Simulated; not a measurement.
# Timings for SiNH4S: PBE, CCSD(T) and more

SiNH4S has 7 atoms, and is taken here with a charge of +1 and with spin multiplicity 1. A run at the CCSD(T)/def2-TZVPP level (171 basis functions) finished in 20 s, on 2 threads of an Arm Neoverse V1. Every run below took under a minute.

Neighbour distances: Si–S 1.95 Å, N–H 1.02 to 1.05 Å. No bond of normal length joins NH4 and SiS, which come within 2.15 Å. Single points, run with an electronic-structure code. Settings: def2-TZVPP (171 functions). Each one ran with 2 threads of an Arm Neoverse V1.
- PBE-D4: 1.4 s; energy −744.27498 hartree
- r²SCAN-D4: 2.9 s; energy −744.56852 hartree
- B3LYP-D4: 2.2 s; energy −744.70596 hartree
- PBE0-D4: 2.0 s; energy −744.33333 hartree, HOMO–LUMO gap 5.79 eV
- ωB97M-V: 6.5 s; energy −744.59090 hartree
- CCSD(T) (11 frozen orbitals): 20 s; energy −743.63328 hartree, correlation energy −0.55291 hartree

On like hardware and at like settings, r²SCAN-D4 took about 2.1 times as long as PBE-D4, ωB97M-V about 4.7 times and CCSD(T) about 14 times.

The CCSD(T) run was launched with `dft run in.yaml --threads 2 --pin off --events-out ev --progress --plain --max-ram 4352MiB`.

Times are wall-clock times, each measured once on a shared host, where other jobs can slow it. The program was a development build of December 2026, and later builds may differ in speed. Unless noted, its times include a search for a lower state from other starts. The results hold for the settings shown, and need not be converged.
